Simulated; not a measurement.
# The cost of calculations on GaAlHO

GaAlHO has 4 atoms, and is taken here with a charge of +1 and with spin multiplicity 3, which need not be its ground state. A run at the CCSDT(Q)/cc-pVDZ level (64 basis functions) needed 58 s, on 1 thread of an Arm Neoverse V2.

Neighbour distances: Ga–Al 2.31 Å, Al–O 1.65 Å, O–H 0.95 Å. Single points, run with an electronic-structure code. Settings: cc-pVDZ (64 functions). Hardware for each run: 1 thread of an Arm Neoverse V2.

| Method | Energy (hartree) | Correlation energy (hartree) | Wall time | Notes |
| --- | --- | --- | --- | --- |
| PBE | −2242.27960 | – | 7.5 s | unrestricted |
| r²SCAN | −2242.71193 | – | 7.0 s | unrestricted; also forces |
| HF | −2240.34483 | – | 2.1 s | unrestricted |
| B3LYP | −2242.85435 | – | 3.5 s | unrestricted |
| r²SCAN0 | −2242.67189 | – | 6.0 s | unrestricted |
| ωB97X-V | −2242.52990 | – | 12 s | unrestricted |
| B2PLYP | −2242.19208 | – | 3.6 s | 20 frozen orbitals; unrestricted |
| MP2 | −2240.61194 | −0.26711 | 2.1 s | 15 frozen orbitals; unrestricted; no search from other starts; also forces |
| RPA@PBE | −2240.73085 | −0.42496 | 12 s | 20 frozen orbitals; unrestricted |
| SC-NEVPT2(10,10) | −2240.58206 | – | 52 s | frozen core; restricted open-shell |
| CCSD(T) | −2240.62066 | −0.27583 | 16 s | 20 frozen orbitals; unrestricted; also forces |
| BCCD(T) | −2240.62076 | −0.27593 | 13 s | 20 frozen orbitals; unrestricted |
| CCSDT(Q) | −2240.62243 | −0.27760 | 58 s | 20 frozen orbitals; unrestricted |

No ratio to PBE is drawn for the higher levels, because of different settings or searches for a lower state. CCSDT(Q) lies 1.77 millihartree below CCSD(T).

The CCSDT(Q) run was launched with `dft run in.yaml --threads 1 --pin off --events-out ev --progress --plain --max-ram 2393MiB`.

Each time is the wall time of a single run on a shared host, where other jobs can slow it. The times of the program are those of a development build of December 2026. Unless noted, its times include a search for a lower state from other starts. The results hold for the settings shown, and need not be converged.
